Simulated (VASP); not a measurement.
The cost of calculations on LaIn5

The system is a crystal of composition LaIn5. A run at the r²SCAN+U level (6 atoms, 6×6×7 k mesh) needed 6.4 min in VASP, with 4 MPI ranks on an Intel Xeon Platinum 8488C (Sapphire Rapids).

Cell: 6 atoms, space group P6/mmm, edges of 6.349, 6.349 and 4.944 Å, angles of 90°, 90° and 60°, 28.76 Å³ per atom. Single points with forces and stress, run with VASP 6.6.1. Settings: no spin polarisation.

Method    Basis                   k mesh  Gap (eV)  Pressure (GPa)  Wall time  Hardware                                                  Notes
PBEsol+U  PAW (In_d, La), 500 eV  4×4×4   none      −2.2            2.1 min    1 MPI rank, Intel Xeon Platinum 8375C (Ice Lake)          U = 1.32 eV on La
r²SCAN+U  PAW (In_d, La), 550 eV  6×6×7   none      −1.2            6.4 min    4 MPI ranks, Intel Xeon Platinum 8488C (Sapphire Rapids)  U = 1.32 eV on La

No ratio is drawn from the two times, since the runs differ in hardware and settings. The time of r²SCAN+U includes a first step with PBE, which took 84 s.

Each step of the r²SCAN+U run was launched with:
    mpirun -np 4 vasp_std > vasp.out

Times are wall-clock times, each measured once on a shared host, where other jobs can slow it. The results hold for the settings shown, and need not be converged.
